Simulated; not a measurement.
What PBE and CCSDT(Q) cost for CH3Ge

CH3Ge has 5 atoms, and is taken here as neutral and with spin multiplicity 4, which need not be its ground state. A run at the CCSDT(Q)/cc-pVDZ level (56 basis functions) took 21 s, on 1 thread of an Arm Neoverse V2. Every run below took under a minute.

Neighbour distances: Ge–C 1.99 Å, C–H 1.09 to 1.10 Å. Single points, computed with an electronic-structure code. Settings: cc-pVDZ (56 functions); unrestricted. Each one ran with 1 thread of an Arm Neoverse V2.

Method    Energy (hartree)  Correlation energy (hartree)  Wall time  Notes
PBE       −2116.36879       –                             1.1 s
r²SCAN    −2116.71078       –                             2.9 s
HF        −2114.85840       –                             0.63 s
B3LYP     −2116.78919       –                             1.8 s
HSE06     −2116.43373       –                             2.0 s
PBE0      −2116.43525       –                             1.8 s
B2PLYP    −2116.27692       –                             1.8 s      15 frozen orbitals
MP2       −2115.04793       −0.18953                      1.3 s      15 frozen orbitals; no search from other starts; also forces
RPA@PBE   −2115.18677       −0.35240                      1.7 s      15 frozen orbitals
CCSD(T)   −2115.08314       −0.22474                      1.3 s      15 frozen orbitals
CCSDT(Q)  −2115.08426       −0.22586                      21 s       15 frozen orbitals

No ratio to PBE is drawn for the higher levels, because of different settings or searches for a lower state. CCSDT(Q) lies 1.12 millihartree below CCSD(T).

The CCSDT(Q) run was launched with:
    dft run in.yaml --threads 1 --pin off --events-out ev --progress --plain --max-ram 2393MiB

Each time is the wall time of a single run on a host shared with other jobs, which makes it rough. The program was a development build of December 2026, and later builds may differ in speed. Unless noted, its times include a search for a lower state from other starts. The results hold for the settings shown, and need not be converged.
